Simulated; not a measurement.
# What r²SCAN and CCSD(T) cost for CH2NSe

CH2NSe (SMILES N=C[Se]) has 5 atoms, and is taken here as neutral and with spin multiplicity 2. A run at the CCSD(T)/def2-SVP level (70 basis functions) needed 14 s, on 1 thread of an Arm Neoverse V2. Every run below took under a minute.

Neighbour distances: C–Se 1.90 Å, C–N 1.26 Å, N–H 1.03 Å, C–H 1.10 Å. Single points, computed with an electronic-structure code. Settings: unrestricted. Each run used 1 thread of an Arm Neoverse V2.
- PBE0 (def2-TZVPD, 149 functions; also forces): 28 s; energy −2495.20066 hartree, dipole 1.23 D
- MP2 (def2-TZVPP, 138 functions; 11 frozen orbitals): 19 s; energy −2493.90995 hartree, correlation energy −0.58511 hartree
- CCSD(T) (def2-SVP, 70 functions; 11 frozen orbitals): 14 s; energy −2493.45235 hartree, correlation energy −0.53640 hartree

No ratio to PBE0/def2-TZVPD is drawn for MP2/def2-TZVPP or CCSD(T)/def2-SVP, since the runs differ in settings. ⟨S²⟩ of the unrestricted determinant reaches 0.95, against 0.75 for a pure spin state.

Another geometry was used too. Neighbour distances: C–Se 1.92 Å, C–N 1.24 Å, N–H 1.02 Å, C–H 1.08 Å. Single point, run with an electronic-structure code. Settings: def2-SVP (70 functions); unrestricted; no search from other starts. r²SCAN-D4 took 4.2 s on 1 thread of an Arm Neoverse V2. Result: energy −2495.13236 hartree.

The CCSD(T)/def2-SVP run was launched with `dft run input.yaml --threads 1 --pin off --max-ram 2610MiB --events-out events.jsonl --progress --plain --runs-dir runs`.

Times are wall-clock times, each measured once on a shared host, where other jobs can slow it. The times of the program are those of a development build of December 2026. Unless noted, its times include a search for a lower state from other starts. Results belong to these settings; their convergence is not shown here.
